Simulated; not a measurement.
# How long does CCSD(T) take for Al2H2Cl2?

Al2H2Cl2 (SMILES [AlH2][Al]([Cl])[Cl]) has 6 atoms, and is taken here as neutral and with spin multiplicity 1. A run at the CCSD(T)/def2-TZVPP level (196 basis functions) needed 40 s, on 2 threads of an Arm Neoverse V1.

Neighbour distances: Al–Cl 2.10 Å, Al–Al 2.58 Å, Al–H 1.59 Å. Single points, run with an electronic-structure code. Each one ran with 2 threads of an Arm Neoverse V1.

| Method | Basis | Energy (hartree) | Correlation energy (hartree) | HOMO–LUMO gap (eV) | Dipole (D) | Wall time | Notes |
| --- | --- | --- | --- | --- | --- | --- | --- |
| LDA | def2-TZVPP (196 functions) | −1401.52795 | – | 2.75 | – | 1.4 s |  |
| revPBE-D4 | def2-TZVPP (196 functions) | −1406.36101 | – | 2.91 | – | 2.4 s |  |
| B97M-V | def2-TZVPP (196 functions) | −1406.27729 | – | 3.09 | – | 9.5 s |  |
| r²SCAN-D4 | def2-TZVPP (196 functions) | −1406.51156 | – | 3.26 | 1.78 | 6.0 s | also forces |
| CAM-B3LYP-D4 | def2-TZVPP (196 functions) | −1406.66831 | – | 6.85 | – | 4.0 s |  |
| HSE06-D4 | def2-TZVPP (196 functions) | −1406.07070 | – | 3.87 | – | 3.8 s |  |
| PBE0-D4 | def2-TZVPP (196 functions) | −1406.09853 | – | 4.63 | – | 3.5 s |  |
| PBE-QIDH | def2-TZVPP (196 functions) | −1405.75108 | – | – | – | 6.0 s | 20 frozen orbitals |
| MP2 | def2-QZVPP (340 functions) | −1404.78843 | −0.57089 | – | – | 14 s | 20 frozen orbitals |
| RPA@PBE | def2-TZVPP (196 functions) | −1405.04217 | −0.91500 | – | – | 4.4 s | 20 frozen orbitals |
| CCSD(T) | def2-TZVPP (196 functions) | −1404.77565 | −0.59754 | – | – | 40 s | 20 frozen orbitals |

With matching settings and hardware, PBE-QIDH/def2-TZVPP took about 4.5 times as long as LDA/def2-TZVPP, RPA@PBE/def2-TZVPP about 3.3 times and CCSD(T)/def2-TZVPP about 29 times. No ratio to LDA/def2-TZVPP is drawn for r²SCAN-D4/def2-TZVPP or MP2/def2-QZVPP, since the runs differ in settings.

The CCSD(T)/def2-TZVPP run was launched with `dft run in.yaml --threads 2 --pin off --events-out ev --progress --plain --max-ram 4352MiB`.

Times are wall-clock times, each measured once on a shared host, where other jobs can slow it. The program was a development build of December 2026, and later builds may differ in speed. Unless noted, its times include a search for a lower state from other starts. Results belong to these settings; their convergence is not shown here.
